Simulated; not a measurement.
# The cost of calculations on C4H6BFSi

C4H6BFSi (SMILES BC1=CC=C(F)[SiH2]1) has 13 atoms, and is taken here as neutral and with spin multiplicity 1. A run at the r²SCAN-D4/def2-SVP level (132 basis functions) finished in 10 s, on 2 threads of an Intel Xeon at 2.5 GHz (Skylake/Cascade Lake). Every run below took under a minute.

Neighbour distances include: Si–C 1.90 to 1.91 Å, C–F 1.34 Å, C–C 1.34 to 1.44 Å, B–C 1.53 Å. Single points, computed with an electronic-structure code. Each run used 2 threads of an Intel Xeon at 2.5 GHz (Skylake/Cascade Lake).

| Method | Basis | Energy (hartree) | HOMO–LUMO gap (eV) | Wall time | Notes |
| --- | --- | --- | --- | --- | --- |
| r²SCAN-D4 | def2-SVP (132 functions) | −569.67243 | 3.07 | 10 s | no search from other starts |
| HF | STO-3G (45 functions) | −561.07707 | – | 2.1 s |  |

No ratio is drawn from the two times, since the runs differ in settings.

The r²SCAN-D4/def2-SVP run was launched with `dft run input.yaml --threads 2 --pin off --max-ram 5220MiB --events-out events.jsonl --progress --plain --runs-dir runs`.

Times are wall-clock times, each measured once on a shared host, where other jobs can slow it. The times of the program are those of a development build of December 2026. Unless noted, its times include a search for a lower state from other starts. Results belong to these settings; their convergence is not shown here.
